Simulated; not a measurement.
# The cost of calculations on B4Bi2

B4Bi2 has 6 atoms, and is taken here as neutral and with spin multiplicity 1. A geometry optimisation at the B3LYP-D4/def2-TZVPP level (224 basis functions) finished in 99 s, on 4 threads of an Intel Xeon at 2.5 GHz (Skylake/Cascade Lake). Every run below took under five minutes.

Neighbour distances at the start: Bi–Bi 3.14 Å, B–Bi 2.32 to 2.44 Å, B–B 1.56 to 1.71 Å. Geometry optimisations, computed with an electronic-structure code. Settings: core potential.

| Method | Basis | Energy (hartree) | Dipole (D) | Wall time | Hardware |
| --- | --- | --- | --- | --- | --- |
| PBE-D4 | def2-SVP (108 functions) | −528.39372 | 3.77 | 2.9 s | 4 threads, AMD EPYC 9R45 (Zen 5) |
| r²SCAN-D4 | def2-TZVPP (224 functions) | −528.72860 | 3.56 | 83 s | 4 threads, Intel Xeon at 2.5 GHz (Skylake/Cascade Lake) |
| HF | def2-SVP (108 functions) | −525.57522 | 3.70 | 8.0 s | 4 threads, AMD EPYC 9R45 (Zen 5) |
| B3LYP-D4 | def2-TZVPP (224 functions) | −528.74534 | 3.59 | 99 s | 4 threads, Intel Xeon at 2.5 GHz (Skylake/Cascade Lake) |
| PBE0-D4 | def2-TZVPP (224 functions) | −528.46258 | 3.60 | 1.9 min | 4 threads, Intel Xeon at 2.5 GHz (Skylake/Cascade Lake) |

No ratio to PBE-D4/def2-SVP is drawn for r²SCAN-D4/def2-TZVPP, B3LYP-D4/def2-TZVPP or PBE0-D4/def2-TZVPP, since the runs differ in hardware and settings.

The B3LYP-D4/def2-TZVPP run was launched with `dft run input.yaml --threads 4 --pin off --max-ram 10240MiB --backend cpu --events-out ev --progress --plain --runs-dir out`.

Times are wall-clock times, each measured once on a shared host, where other jobs can slow it. The times of the program are those of a development build of December 2026. Unless noted, its times include a search for a lower state from other starts. The results hold for the settings shown, and need not be converged.
